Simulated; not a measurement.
Timings for C3H5GeNO: HF and r²SCAN

C3H5GeNO (SMILES N#C[CH]1O[CH2][GeH2]1) has 11 atoms, and is taken here as neutral and with spin multiplicity 1. A run at the r²SCAN-D4/def2-SVP level (127 basis functions) took 3.0 s, on 2 threads of an Arm Neoverse V1.

Neighbour distances include: Ge–C 2.01 to 2.04 Å, C–O 1.42 to 1.43 Å, C–N 1.15 Å, C–C 1.43 Å. Single points, computed with an electronic-structure code. Each run used 2 threads of an Arm Neoverse V1.

Method     Basis                     Energy (hartree)  Wall time  Notes
r²SCAN-D4  def2-SVP (127 functions)  −2323.63363       3.0 s      no search from other starts
HF         STO-3G (48 functions)     −2294.42435       0.32 s

No cost ratio is given, since the runs differ in settings.

The r²SCAN-D4/def2-SVP run was launched with:
    dft run input.yaml --threads 2 --pin off --max-ram 4350MiB --events-out events.jsonl --progress --plain --runs-dir runs

Each time is the wall time of a single run on a shared host, where other jobs can slow it. The times of the program are those of a development build of December 2026. Unless noted, its times include a search for a lower state from other starts. Results belong to these settings; their convergence is not shown here.
